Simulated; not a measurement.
# What HF and r²SCAN cost for C6H5BrO

C6H5BrO (SMILES BrC=C1C=COC=C1) has 13 atoms, and is taken here as neutral and with spin multiplicity 1. A run at the r²SCAN-D4/def2-SVP level (155 basis functions) finished in 2.4 s, on 4 threads of an Arm Neoverse V1. Every run below took under ten seconds.

Neighbour distances: C–Br 1.89 Å, C–O 1.35 to 1.36 Å, C–C 1.34 to 1.45 Å, C–H 1.08 Å. Single points, run with an electronic-structure code. Hardware for each run: 4 threads of an Arm Neoverse V1.
- r²SCAN-D4 (def2-SVP, 155 functions; no search from other starts): 2.4 s; energy −2880.26073 hartree
- HF (STO-3G, 58 functions): 0.26 s; energy −2845.77664 hartree

No cost ratio is given, since the runs differ in settings.

The r²SCAN-D4/def2-SVP run was launched with `dft run input.yaml --threads 4 --pin off --max-ram 7830MiB --events-out events.jsonl --progress --plain --runs-dir runs`.

Each time is the wall time of a single run on a host shared with other jobs, which makes it rough. The times of the program are those of a development build of December 2026. Unless noted, its times include a search for a lower state from other starts. Results belong to these settings; their convergence is not shown here.
